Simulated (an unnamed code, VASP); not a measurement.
# Timings for MoMnO4: PBE and r²SCAN

The system is a periodic cell of composition MoMnO4. A run at the r²SCAN level (24 atoms, 3×3×3 k mesh) finished in 32 s in the unnamed code, on 6 threads of an Arm Neoverse V1.

Cell: 24 atoms, space group C2/m, edges of 7.074, 7.074 and 7.143 Å, angles of 102°, 102° and 84.5°, 14.23 Å³ per atom. Single points with forces and stress, computed with the unnamed code.

| Method | Basis | k mesh | Gap (eV) | Pressure (GPa) | Largest force (eV/Å) | Wall time | Hardware | Notes |
| --- | --- | --- | --- | --- | --- | --- | --- | --- |
| PBE | PAW, 420 eV | 4×4×4 | 1.39 | 5.7 | 1.579 | 24 s | 8 threads, Intel Xeon 6975P-C (Granite Rapids) | spin-polarised; also populations |
| r²SCAN | PAW (an earlier set), 500 eV | 3×3×3 | none | −7.6 | 2.426 | 32 s | 6 threads, Arm Neoverse V1 | no spin polarisation; also fields on a grid |

No ratio is drawn from the two times, since the runs differ in hardware and settings. The forces show that the atoms are well away from equilibrium.

The cell is the same as above. Single point with forces, stress and populations, computed with VASP 6.6.1. Settings: plane waves to 660 eV with PAW (Mn_pv, Mo_sv, O); a 3×3×3 k mesh; spin-polarised; r²SCAN+U (U = 2.7 eV on Mn). Result: gap 2.94 eV, pressure 3.5 GPa, largest force 1.083 eV/Å, net moment 10.00 μB.

The forces show that the atoms are well away from equilibrium. r²SCAN+U includes a first step with PBE.

The r²SCAN run was launched with `dft run input.yaml --threads 6 --pin off --max-ram 14336MiB --backend cpu --events-out ev --progress --plain --runs-dir out`.

Times are wall-clock times, each measured once on a host shared with other jobs, which makes it rough. The unnamed code was a development build of December 2026, and later builds may differ in speed. With spin, its times can include a search for a lower state. Gaps are read on the k mesh, which can miss the band edges. The results hold for the settings shown, and need not be converged.
